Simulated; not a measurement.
The cost of calculations on Si4H4

Si4H4 has 8 atoms, and is taken here as neutral and with spin multiplicity 1. A run at the CCSD(T)/def2-TZVPP level (224 basis functions) took 13 s, on 4 threads of an Intel Xeon 6975P-C (Granite Rapids), building on an earlier run.

Neighbour distances: Si–Si 2.30 to 2.53 Å, Si–H 1.49 to 1.76 Å. Single points, run with an electronic-structure code. Settings: no search from other starts; started from an earlier run. Each one ran with 4 threads of an Intel Xeon 6975P-C (Granite Rapids).

Method     Basis                       Energy (hartree)  Correlation energy (hartree)  HOMO–LUMO gap (eV)  Dipole (D)  Wall time  Notes
PBE-D4     def2-TZVP (172 functions)   −1159.75230       –                             3.41                –           0.80 s
B97M-V     def2-TZVP (172 functions)   −1160.04173       –                             3.78                –           2.6 s
r²SCAN-D4  def2-TZVP (172 functions)   −1160.21760       –                             3.75                1.11        1.8 s      also forces
PBE0-D4    def2-TZVP (172 functions)   −1159.84739       –                             5.00                –           1.4 s
B2PLYP     def2-TZVP (172 functions)   −1159.81625       –                             –                   –           2.0 s      20 frozen orbitals
MP2        def2-TZVP (172 functions)   −1158.41977       −0.47472                      –                   –           1.1 s      20 frozen orbitals
RPA@PBE    def2-TZVP (172 functions)   −1158.74649       −0.85975                      –                   –           1.6 s      20 frozen orbitals
CCSD(T)    def2-TZVPP (224 functions)  −1158.51992       −0.57372                      –                   –           13 s       20 frozen orbitals

No ratio to PBE-D4/def2-TZVP is drawn for the higher levels, because of different settings or a start from an earlier run.

The CCSD(T)/def2-TZVPP run was launched with:
    dft run in.yaml --threads 4 --pin off --events-out ev --progress --plain --max-ram 4787MiB

Times are wall-clock times, each measured once on a host shared with other jobs, which makes it rough. The program was a development build of December 2026, and later builds may differ in speed. The results hold for the settings shown, and need not be converged.
